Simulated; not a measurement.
# The cost of calculations on C3H3F2

C3H3F2 has 8 atoms, and is taken here as neutral and with spin multiplicity 2. A run at the CCSD(T)/def2-SVP level (85 basis functions) took 35 s, on 1 thread of an Arm Neoverse V2. Every run below took under a minute.

Neighbour distances: C–F 1.34 Å, C–C 1.38 Å, C–H 1.09 Å. Single points, computed with an electronic-structure code. Settings: def2-SVP (85 functions); unrestricted. Each run used 1 thread of an Arm Neoverse V2.

| Method | Energy (hartree) | Correlation energy (hartree) | Wall time | Notes |
| --- | --- | --- | --- | --- |
| PBE | −315.15474 | – | 2.9 s |  |
| HF | −313.91927 | – | 0.90 s |  |
| B3LYP | −315.49180 | – | 3.9 s |  |
| ωB97M-V | −315.38141 | – | 15 s |  |
| MP2 | −314.63917 | −0.71990 | 1.1 s | 5 frozen orbitals |
| CCSD(T) | −314.70424 | −0.78497 | 35 s | 5 frozen orbitals |

No ratio to PBE is drawn for the higher levels, because of different settings or searches for a lower state. ⟨S²⟩ of the unrestricted determinant reaches 0.96, against 0.75 for a pure spin state. MP2 gives 92 % of the correlation energy of CCSD(T).

The CCSD(T) run was launched with `dft run input.yaml --threads 1 --pin off --max-ram 3480MiB --events-out events.jsonl --progress --plain --runs-dir runs`.

Times are wall-clock times, each measured once on a host shared with other jobs, which makes it rough. The program was a development build of December 2026, and later builds may differ in speed. Unless noted, its times include a search for a lower state from other starts. The results hold for the settings shown, and need not be converged.
